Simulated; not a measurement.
Timings for C2H2BO: PBE, CCSD(T) and more

C2H2BO (SMILES BOC#[C+]) has 6 atoms, and is taken here with a charge of +1 and with spin multiplicity 1. A run at the CCSD(T)/def2-TZVPP level (152 basis functions) needed 21 s, on 2 threads of an Arm Neoverse V1.

Neighbour distances: C–O 1.20 Å, B–O 1.39 Å, C–C 1.35 Å, B–H 1.19 Å. Single points, computed with an electronic-structure code. Settings: def2-TZVPP (152 functions). Hardware for each run: 2 threads of an Arm Neoverse V1.

Method     Energy (hartree)  Correlation energy (hartree)  HOMO–LUMO gap (eV)  Wall time  Notes
PBE-D4     −176.77068        –                             –                   2.1 s
r²SCAN-D4  −176.88006        –                             –                   5.5 s
B3LYP-D4   −176.99864        –                             –                   2.1 s
PBE0-D4    −176.76640        –                             2.42                2.0 s
ωB97M-V    −176.92416        –                             –                   14 s
CCSD(T)    −176.61771        −0.62494                      –                   21 s       4 frozen orbitals

With matching settings and hardware, r²SCAN-D4 took about 2.6 times as long as PBE-D4, ωB97M-V about 6.4 times and CCSD(T) about 10 times.

The CCSD(T) run was launched with:
    dft run in.yaml --threads 2 --pin off --events-out ev --progress --plain --max-ram 4352MiB

Times are wall-clock times, each measured once on a shared host, where other jobs can slow it. The program was a development build of December 2026, and later builds may differ in speed. Unless noted, its times include a search for a lower state from other starts. The results hold for the settings shown, and need not be converged.
